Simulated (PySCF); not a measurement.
# How long does ωB97X take for Nd2O3?

Nd2O3 has 5 atoms, and is taken here as neutral and with spin multiplicity 1. A run at the ωB97X level (108 basis functions) took 9.6 s in PySCF, on 2 threads of an Arm Neoverse V1, building on an earlier run.

Neighbour distances: Nd–Nd 4.21 Å, Nd–O 1.89 to 2.14 Å. Single points with forces, run with PySCF 2.14.0. Settings: Nd lcecp-1-SVP with ECP49, O def2-SVP (108 functions); density fitting; 3 f electrons in the core, outside the multiplicity; started from an earlier run. Hardware for each run: 2 threads of an Arm Neoverse V1.
- BLYP: 8.3 s; energy −293.43745 hartree, HOMO–LUMO gap 1.79 eV, dipole 11.18 D
- revPBE: 8.3 s; energy −293.52957 hartree, HOMO–LUMO gap 1.95 eV, dipole 11.21 D
- M06-L: 10 s; energy −293.46097 hartree, HOMO–LUMO gap 2.83 eV, dipole 12.03 D
- ωB97X: 9.6 s; energy −293.41454 hartree, HOMO–LUMO gap 7.68 eV, dipole 13.11 D

No ratio to BLYP is drawn for M06-L or ωB97X, because of a start from an earlier run.

The ωB97X run was launched with `OMP_NUM_THREADS=2 python run.py`.

Each time is the wall time of a single run on a host shared with other jobs, which makes it rough. The results hold for the settings shown, and need not be converged.
